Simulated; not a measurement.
# SrAg4Sb2 at 2 levels of theory: results, times and hardware

The system is a crystal of composition SrAg4Sb2. A run at the r²SCAN level (14 atoms, 4×4×8 k mesh) took 2.5 min, on 1 thread of an AMD EPYC 7R43 (Zen 3).

Cell: 14 atoms, space group P4_2/mnm, edges of 8.500, 8.500 and 4.598 Å, angles of 90°, 23.73 Å³ per atom. Single points with forces and stress, computed with an electronic-structure code. Settings: a 4×4×8 k mesh; no spin polarisation. Each one ran with 1 thread of an AMD EPYC 7R43 (Zen 3).
- PBE (plane waves to 420 eV with PAW; also bands on a path, DOS, populations and fields on a grid): 7.1 min; no gap, pressure 0.0 GPa, largest force 0.002 eV/Å
- r²SCAN (plane waves to 500 eV with PAW): 2.5 min; no gap, pressure −1.2 GPa, largest force 0.033 eV/Å

No ratio is drawn from the two times, since the runs differ in settings.

The r²SCAN run was launched with `dft run input.yaml --threads 1 --pin off --max-ram 2560MiB --backend cpu --events-out ev --progress --plain --runs-dir out`.

Times are wall-clock times, each measured once on a shared host, where other jobs can slow it. The times of the program are those of a development build of December 2026. Results belong to these settings; their convergence is not shown here.
